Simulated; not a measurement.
# The cost of calculations on K7Ta8SiO24

The system is a supercell of composition K7Ta8SiO24 with a charge of +3 per cell. A run at the HSE06 level (40 atoms, 1×1×1 shifted k mesh) finished in 81 s, on 7 threads of an Arm Neoverse V2.

Starting cell: 40 atoms, edges of 7.971 Å, angles of 90°, 12.66 Å³ per atom. Relaxation of the atoms, computed with an electronic-structure code. Further output: populations. Settings: plane waves to 420 eV with PAW; a 1×1×1 shifted k mesh; no spin polarisation; symmetry off. PBEsol took 74 s on 7 threads of an Arm Neoverse V2. Result: gap 2.28 eV.

Cell: 40 atoms, edges of 7.971 Å, angles of 90°, 12.66 Å³ per atom. Its atoms' positions may differ from those above. Single point with forces, populations and analysis of states, computed with an electronic-structure code. Settings: plane waves to 420 eV with PAW; a 1×1×1 shifted k mesh; no spin polarisation; symmetry off. HSE06 took 81 s on 7 threads of an Arm Neoverse V2. Result: gap 3.80 eV, largest force 0.437 eV/Å.

The HSE06 run was launched with `dft run in.yaml --threads 7 --pin off --max-ram 13300MiB --runs-dir r --events-out ev --progress --plain`.

Times are wall-clock times, each measured once on a shared host, where other jobs can slow it. The times of the program are those of a development build of December 2026. Gaps lie between the cell's highest filled and lowest empty level on the k mesh. The 1×1×1 mesh is coarse, and a denser one would cost more. Results belong to these settings; their convergence is not shown here.
